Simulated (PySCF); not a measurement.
# The cost of calculations on LuH4

LuH4 has 5 atoms, and is taken here with a charge of −1 and with spin multiplicity 1. A run at the B3LYP level (101 basis functions) finished in 22 s in PySCF, on 2 threads of an Intel Xeon at 2.5 GHz (Skylake/Cascade Lake), building on an earlier run. Every run below took under a minute.

Neighbour distances: Lu–H 2.01 Å. Single points with forces, computed with PySCF 2.14.0. Settings: Lu def2-SVP with ECP28, H def2-SVP (101 functions); density fitting; started from an earlier run. Each run used 2 threads of an Intel Xeon at 2.5 GHz (Skylake/Cascade Lake).
- B3LYP: 22 s; energy −1238.63951 hartree, HOMO–LUMO gap 5.57 eV
- CAM-B3LYP: 26 s; energy −1238.51373 hartree, HOMO–LUMO gap 8.02 eV

No cost ratio is given, because of a start from an earlier run.

The B3LYP run was launched with `OMP_NUM_THREADS=2 python run.py`.

Times are wall-clock times, each measured once on a shared host, where other jobs can slow it. Results belong to these settings; their convergence is not shown here.
